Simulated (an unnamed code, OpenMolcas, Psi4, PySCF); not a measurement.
# Timings for GaCl: PBE, CCSD(T) and more

GaCl (SMILES [Cl][Ga]) has 2 atoms, and is taken here as neutral and with spin multiplicity 1. A run at the CCSD(T)/cc-pVQZ-DK level (127 basis functions) needed 7.5 s in the unnamed code, on 1 thread of an Arm Neoverse V1.

Neighbour distances: Ga–Cl 2.22 Å. Single points, computed with the unnamed code.

| Method | Basis | Energy (hartree) | Correlation energy (hartree) | HOMO–LUMO gap (eV) | Wall time | Hardware | Notes |
| --- | --- | --- | --- | --- | --- | --- | --- |
| BLYP | cc-pVTZ (77 functions) | −2385.25276 | – | 4.07 | 3.3 s | 1 thread, Arm Neoverse V2 |  |
| PBE | cc-pVTZ (77 functions) | −2384.69685 | – | 4.10 | 3.3 s | 1 thread, Arm Neoverse V2 |  |
| r²SCAN | cc-pVTZ (77 functions) | −2385.12951 | – | 4.53 | 6.9 s | 1 thread, Arm Neoverse V2 |  |
| HF | cc-pVTZ (77 functions) | −2382.87994 | – | 10.43 | 1.5 s | 1 thread, Arm Neoverse V2 |  |
| B3LYP | cc-pVTZ (77 functions) | −2385.24531 | – | 5.43 | 4.2 s | 1 thread, Arm Neoverse V2 |  |
| PBE0 | cc-pVTZ (77 functions) | −2384.77101 | – | 5.80 | 4.2 s | 1 thread, Arm Neoverse V2 |  |
| ωB97M-V | cc-pVTZ (77 functions) | −2385.05487 | – | 9.59 | 26 s | 1 thread, Arm Neoverse V2 |  |
| B2PLYP | cc-pVTZ (77 functions) | −2384.66248 | – | – | 6.0 s | 1 thread, Arm Neoverse V2 | 14 frozen orbitals |
| MP2 | cc-pVTZ (77 functions) | −2383.19057 | −0.31063 | – | 1.7 s | 1 thread, Arm Neoverse V2 | 14 frozen orbitals |
| RPA@PBE | cc-pVTZ (77 functions) | −2383.37506 | −0.52514 | – | 4.8 s | 1 thread, Arm Neoverse V2 | 14 frozen orbitals |
| CCSD(T) | cc-pVTZ (77 functions) | −2383.22952 | −0.34958 | – | 3.6 s | 1 thread, Arm Neoverse V2 | 14 frozen orbitals |
| CCSD(T) | cc-pVQZ-DK (127 functions) | −2403.66369 | −0.44365 | – | 7.5 s | 1 thread, Arm Neoverse V1 | 14 frozen orbitals |

At the same numerical settings on the same kind of machine, B2PLYP/cc-pVTZ took about 1.8 times as long as PBE/cc-pVTZ, MP2/cc-pVTZ about 0.52 times and RPA@PBE/cc-pVTZ about 1.5 times. A ratio under one can come from fewer iterations or a quieter host. No ratio to PBE/cc-pVTZ is drawn for CCSD(T)/cc-pVTZ or CCSD(T)/cc-pVQZ-DK, since the runs differ in hardware or settings. MP2/cc-pVTZ gives 89 % of the correlation energy of CCSD(T)/cc-pVTZ.

The geometry is the same as above. Single points, run with Psi4 1.11. Settings: cc-pVTZ (77 functions).

| Method | Energy (hartree) | Correlation energy (hartree) | HOMO–LUMO gap (eV) | Dipole (D) | Hardware | Notes |
| --- | --- | --- | --- | --- | --- | --- |
| PBE | −2384.69685 | – | 4.10 | 2.19 | 1 thread, Intel Xeon at 2.5 GHz (Skylake/Cascade Lake) |  |
| TPSS | −2385.18515 | – | 4.24 | 2.19 | 1 thread, Intel Xeon at 2.5 GHz (Skylake/Cascade Lake) |  |
| HF | −2382.87994 | – | 10.43 | 2.39 | 1 thread, Intel Xeon Platinum 8488C (Sapphire Rapids) |  |
| ωB97M-V | −2385.05487 | – | 9.59 | 2.41 | 1 thread, Intel Xeon Platinum 8488C (Sapphire Rapids) |  |
| DSD-PBEP86 | −2384.01849 | – | – | – | 1 thread, Intel Xeon Platinum 8488C (Sapphire Rapids) | 14 frozen orbitals; density fitting for correlation |
| MP2 | −2383.19057 | −0.31063 | – | – | 1 thread, Intel Xeon Platinum 8488C (Sapphire Rapids) | 14 frozen orbitals |
| MP3 | −2383.20842 | −0.32848 | – | – | 1 thread, Intel Xeon Platinum 8488C (Sapphire Rapids) | 14 frozen orbitals |
| CCSD(T) | −2383.22952 | −0.34958 | – | – | 1 thread, Intel Xeon Platinum 8488C (Sapphire Rapids) | 14 frozen orbitals |

MP2 gives 89 % of the correlation energy of CCSD(T).

The geometry is the same as above. Single points, run with PySCF 2.14.0. Each run used 1 thread of an Arm Neoverse V1.

| Method | Basis | Energy (hartree) | Correlation energy (hartree) | HOMO–LUMO gap (eV) | Dipole (D) | Notes |
| --- | --- | --- | --- | --- | --- | --- |
| PBE | cc-pVTZ (77 functions) | −2384.69685 | – | 4.10 | 2.19 |  |
| r²SCAN | cc-pVTZ (77 functions) | −2385.12951 | – | 4.53 | 2.21 |  |
| HF | cc-pVTZ (77 functions) | −2382.87994 | – | 10.43 | 2.39 |  |
| PBE0 | cc-pVTZ (77 functions) | −2384.77101 | – | 5.80 | 2.34 |  |
| B2PLYP | cc-pVTZ (77 functions) | −2384.66248 | – | – | – | 14 frozen orbitals |
| MP2 | STO-6G (27 functions) | −2370.68651 | −0.04342 | – | – | 14 frozen orbitals |
| CISD | STO-6G (27 functions) | −2370.76092 | −0.11782 | – | – | 14 frozen orbitals |
| CCSD(T) | cc-pVTZ (77 functions) | −2383.22952 | −0.34958 | – | – | 14 frozen orbitals |

The geometry is the same as above. Single points, run with OpenMolcas 26.06. Settings: cc-pVTZ (77 functions). Each run used 1 thread of an Arm Neoverse N1.

| Method | Energy (hartree) | Correlation energy (hartree) | HOMO–LUMO gap (eV) | Dipole (D) | Notes |
| --- | --- | --- | --- | --- | --- |
| PBE | −2384.69684 | – | 4.10 | 2.19 | also forces |
| r²SCAN | −2385.12942 | – | 4.53 | 2.21 | also forces |
| HF | −2382.87994 | – | 10.43 | 2.39 | also forces |
| B3LYP | −2385.24530 | – | 5.43 | 2.39 | also forces |
| B2PLYP | −2384.66248 | – | – | – | 14 frozen orbitals |
| MP2 | −2383.19057 | −0.31063 | – | – | 14 frozen orbitals |
| CCSD(T) | −2383.22952 | −0.34958 | – | – | 14 frozen orbitals |

MP2 gives 89 % of the correlation energy of CCSD(T).

The CCSD(T)/cc-pVQZ-DK run was launched with `dft run in.yaml --threads 1 --pin off --max-ram 3480MiB --events-out events.jsonl --progress --plain --runs-dir runs`.

Each time is the wall time of a single run on a host shared with other jobs, which makes it rough. The times of the unnamed code are those of a development build of December 2026. Unless noted, its times include a search for a lower state from other starts. The results hold for the settings shown, and need not be converged.
